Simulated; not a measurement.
# The cost of calculations on SiNH4SOI

SiNH4SOI (SMILES N[Si](O)(S)I) has 9 atoms, and is taken here as neutral and with spin multiplicity 1. A geometry optimisation at the B3LYP-D4/def2-SVP level (110 basis functions) took 87 s, on 1 thread of an Arm Neoverse V2. Every run below took under five minutes.

Neighbour distances at the start include: Si–I 2.49 Å, Si–S 2.15 Å, Si–O 1.67 Å, Si–N 1.71 Å. Geometry optimisations, computed with an electronic-structure code. Settings: def2-SVP (110 functions); core potential. Each one ran with 1 thread of an Arm Neoverse V2.
- PBE-D4: 35 s; energy −1117.13064 hartree, dipole 1.33 D
- B3LYP-D4: 87 s; energy −1117.74425 hartree, dipole 1.34 D

No cost ratio is given, because of possibly different numbers of steps.

The B3LYP-D4 run was launched with `dft run input.yaml --threads 1 --pin off --max-ram 2560MiB --backend cpu --events-out ev --progress --plain --runs-dir out`.

Times are wall-clock times, each measured once on a host shared with other jobs, which makes it rough. The program was a development build of December 2026, and later builds may differ in speed. Unless noted, its times include a search for a lower state from other starts. Results belong to these settings; their convergence is not shown here.
